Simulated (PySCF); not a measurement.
# MoH2OF6: results and run times by method

MoH2OF6 has 10 atoms, and is taken here as neutral and with spin multiplicity 1. A run at the CCSD(T)/def2-SVP level (139 basis functions) needed 19 min in PySCF, on 2 threads of an Arm Neoverse V1.

Neighbour distances: Mo–F 1.83 to 1.86 Å, Mo–O 2.33 Å, O–H 0.96 to 0.97 Å. Single points, run with PySCF 2.14.0. Settings: density fitting; core potential. Each one ran with 2 threads of an Arm Neoverse V1.

| Method | Basis | Energy (hartree) | Correlation energy (hartree) | HOMO–LUMO gap (eV) | Dipole (D) | Wall time | Notes |
| --- | --- | --- | --- | --- | --- | --- | --- |
| PBE-D4 | def2-TZVPP (301 functions) | −743.66588 | – | 3.83 | 3.77 | 61 s |  |
| SVWN5 | def2-TZVPP (301 functions) | −739.86714 | – | 3.82 | 3.88 | 47 s |  |
| r²SCAN-D4 | def2-TZVPP (301 functions) | −744.03334 | – | 4.21 | 3.84 | 2.1 min |  |
| B3LYP-D4 | def2-TZVPP (301 functions) | −744.26723 | – | 5.84 | 3.86 | 49 s |  |
| PBE0-D4 | def2-TZVPP (301 functions) | −743.56802 | – | 6.38 | 3.87 | 49 s |  |
| ωB97M-V | def2-TZVPP (301 functions) | −743.96109 | – | 11.05 | 3.83 | 3.3 min |  |
| B2PLYP | def2-TZVPP (301 functions) | −743.76906 | – | – | – | 59 s | 8 frozen orbitals |
| MP2 | def2-TZVPP (301 functions) | −742.92929 | −2.32927 | – | – | 23 s | 8 frozen orbitals |
| CCSD(T) | def2-SVP (139 functions) | −741.46962 | −1.77860 | – | – | 19 min | 8 frozen orbitals |

On like hardware and at like settings, ωB97M-V/def2-TZVPP took about 3.3 times as long as PBE-D4/def2-TZVPP, B2PLYP/def2-TZVPP about as long and MP2/def2-TZVPP about 0.38 times. A ratio under one can come from fewer iterations or a quieter host. No ratio to PBE-D4/def2-TZVPP is drawn for CCSD(T)/def2-SVP, since the runs differ in settings.

The CCSD(T)/def2-SVP run was launched with `python input.py`.

Times are wall-clock times, each measured once on a host shared with other jobs, which makes it rough. Results belong to these settings; their convergence is not shown here.
